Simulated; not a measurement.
# The cost of calculations on TiHClF4

TiHClF4 has 7 atoms, and is taken here as neutral and with spin multiplicity 1. A run at the CCSD(T)/def2-TZVPP level (244 basis functions) needed 3.4 min, on 8 threads of an Arm Neoverse V2. Every run below took under five minutes.

Neighbour distances: Ti–F 1.74 to 1.75 Å, Cl–H 1.28 Å. No bond of normal length joins TiF4 and HCl, which come within 2.66 Å. The geometry need not be a minimum. Single points, computed with an electronic-structure code. Hardware for each run: 8 threads of an Arm Neoverse V2.

| Method | Basis | Energy (hartree) | Correlation energy (hartree) | HOMO–LUMO gap (eV) | Wall time | Notes |
| --- | --- | --- | --- | --- | --- | --- |
| LDA | def2-TZVPP (244 functions) | −1704.11489 | – | – | 0.85 s |  |
| PBE-D4 | def2-TZVPP (244 functions) | −1709.39001 | – | – | 1.4 s |  |
| B97M-V | def2-TZVPP (244 functions) | −1709.67729 | – | – | 6.0 s |  |
| r²SCAN-D4 | def2-TZVPP (244 functions) | −1709.94582 | – | – | 3.1 s |  |
| HF | STO-3G (48 functions) | −1687.52578 | – | – | 0.15 s |  |
| B3LYP-D4 | def2-TZVPP (244 functions) | −1710.19144 | – | – | 1.9 s |  |
| PBE0-D4 | def2-TZVPP (244 functions) | −1709.41360 | – | 6.95 | 2.1 s |  |
| ωB97M-V | def2-TZVPP (244 functions) | −1709.96453 | – | – | 5.5 s |  |
| B2PLYP | def2-TZVPP (244 functions) | −1709.65160 | – | – | 3.7 s | 14 frozen orbitals |
| MP2 | def2-QZVPP (421 functions) | −1708.56015 | −1.78902 | – | 9.5 s | 14 frozen orbitals |
| RPA@PBE | def2-TZVPP (244 functions) | −1709.07391 | −2.49750 | – | 3.9 s | 14 frozen orbitals |
| CCSD(T) | def2-TZVPP (244 functions) | −1708.43946 | −1.71495 | – | 3.4 min | 14 frozen orbitals |

On like hardware and at like settings, B2PLYP/def2-TZVPP took about 2.7 times as long as PBE-D4/def2-TZVPP, RPA@PBE/def2-TZVPP about 2.8 times and CCSD(T)/def2-TZVPP about 140 times. No ratio to PBE-D4/def2-TZVPP is drawn for MP2/def2-QZVPP, since the runs differ in settings.

The CCSD(T)/def2-TZVPP run was launched with `dft run in.yaml --threads 8 --pin off --events-out ev --progress --plain --max-ram 19148MiB`.

Each time is the wall time of a single run on a shared host, where other jobs can slow it. The program was a development build of December 2026, and later builds may differ in speed. Unless noted, its times include a search for a lower state from other starts. Results belong to these settings; their convergence is not shown here.
